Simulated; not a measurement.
# What PBE and CCSD(T) cost for C2HFSi

C2HFSi has 5 atoms, and is taken here as neutral and with spin multiplicity 1. A run at the CCSD(T)/def2-TZVP level (136 basis functions) finished in 7.8 s, on 1 thread of an AMD EPYC 9R45 (Zen 5).

Neighbour distances: Si–F 1.64 Å, Si–C 1.87 Å, C–C 1.22 Å, C–H 1.08 Å. Single points, computed with an electronic-structure code. Settings: def2-TZVP (136 functions). Each one ran with 1 thread of an AMD EPYC 9R45 (Zen 5).

| Method | Energy (hartree) | Correlation energy (hartree) | Wall time | Notes |
| --- | --- | --- | --- | --- |
| PBE | −465.84291 | – | 1.0 s |  |
| HF | −464.73370 | – | 0.66 s |  |
| B3LYP | −466.20894 | – | 1.3 s |  |
| ωB97M-V | −466.12243 | – | 3.9 s |  |
| MP2 | −465.37158 | −0.63787 | 1.2 s | 8 frozen orbitals |
| CCSD(T) | −465.41890 | −0.68519 | 7.8 s | 8 frozen orbitals |

At the same numerical settings on the same kind of machine, MP2 took about as long as B3LYP. No ratio to B3LYP is drawn for CCSD(T), since the runs differ in settings. MP2 gives 93 % of the correlation energy of CCSD(T).

The CCSD(T) run was launched with `dft run run.yaml --threads 1 --pin off --max-ram 3480MiB --events-out events.jsonl --progress --plain --runs-dir runs`.

Times are wall-clock times, each measured once on a shared host, where other jobs can slow it. The times of the program are those of a development build of December 2026. Unless noted, its times include a search for a lower state from other starts. The results hold for the settings shown, and need not be converged.
